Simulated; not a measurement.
# How long does B3LYP take for C2H6O2S?

C2H6O2S (SMILES CS(C)(=O)=O) has 11 atoms, and is taken here as neutral and with spin multiplicity 3, which need not be its ground state. A run at the B3LYP/6-31G* level (91 basis functions) took 44 s, on 1 thread of an Arm Neoverse V2.

Neighbour distances: S–O 1.44 Å, C–S 1.77 Å, C–H 1.09 Å. Single points, run with an electronic-structure code. Settings: unrestricted. Each run used 1 thread of an Arm Neoverse V2.
- HF (3-21G, 61 functions): 23 s; energy −622.68461 hartree
- B3LYP (6-31G*, 91 functions): 44 s; energy −628.09631 hartree

No cost ratio is given, since the runs differ in settings.

The B3LYP/6-31G* run was launched with `dft run in.yaml --threads 1 --pin off --max-ram 3480MiB --events-out events.jsonl --progress --plain --runs-dir runs`.

Times are wall-clock times, each measured once on a host shared with other jobs, which makes it rough. The times of the program are those of a development build of December 2026. Unless noted, its times include a search for a lower state from other starts. Results belong to these settings; their convergence is not shown here.
